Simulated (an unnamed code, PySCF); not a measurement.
# C4H5F at 6 levels of theory: results, times and hardware

C4H5F (SMILES FC1=CCC1) has 10 atoms, and is taken here as neutral and with spin multiplicity 1. An NMR calculation at the B3LYP/pcSseg-2 level (250 basis functions) finished in 24 s in PySCF, on 1 thread of an Arm Neoverse V1.

Neighbour distances: C–F 1.32 Å, C–C 1.34 to 1.56 Å, C–H 1.09 to 1.10 Å. NMR calculations, computed with PySCF 2.14.0 (with in-house routines). Settings: pcSseg-2 (250 functions); density fitting. Hardware for each run: 1 thread of an Arm Neoverse V1.
- BP86: 34 s; mean C shielding 96.7 ppm, mean H shielding 28.33 ppm, HOMO–LUMO gap 5.47 eV
- PBE: 34 s; mean C shielding 96.9 ppm, mean H shielding 28.26 ppm, HOMO–LUMO gap 5.46 eV
- B3LYP: 24 s; mean C shielding 95.9 ppm, mean H shielding 28.49 ppm, HOMO–LUMO gap 7.18 eV
- B97-2: 34 s; mean C shielding 102.0 ppm, mean H shielding 28.48 ppm, HOMO–LUMO gap 7.36 eV
- PBE0: 41 s; mean C shielding 101.5 ppm, mean H shielding 28.37 ppm, HOMO–LUMO gap 7.66 eV

At the same numerical settings on the same kind of machine, B3LYP took about 0.70 times as long as PBE. A ratio under one can come from fewer iterations or a quieter host. No ratio to PBE is drawn for PBE0, because of possibly different loads on the hosts.

Another geometry was used too. Neighbour distances: C–F 1.34 Å, C–C 1.33 to 1.55 Å, C–H 1.07 to 1.09 Å. Single point, run with the unnamed code. Settings: def2-SVP (95 functions); no search from other starts. r²SCAN-D4 result: energy −254.88298 hartree.

The r²SCAN-D4/def2-SVP run was launched with `dft run input.yaml --threads 2 --pin off --max-ram 4350MiB --events-out events.jsonl --progress --plain --runs-dir runs`.

Each time is the wall time of a single run on a shared host, where other jobs can slow it. The results hold for the settings shown, and need not be converged.
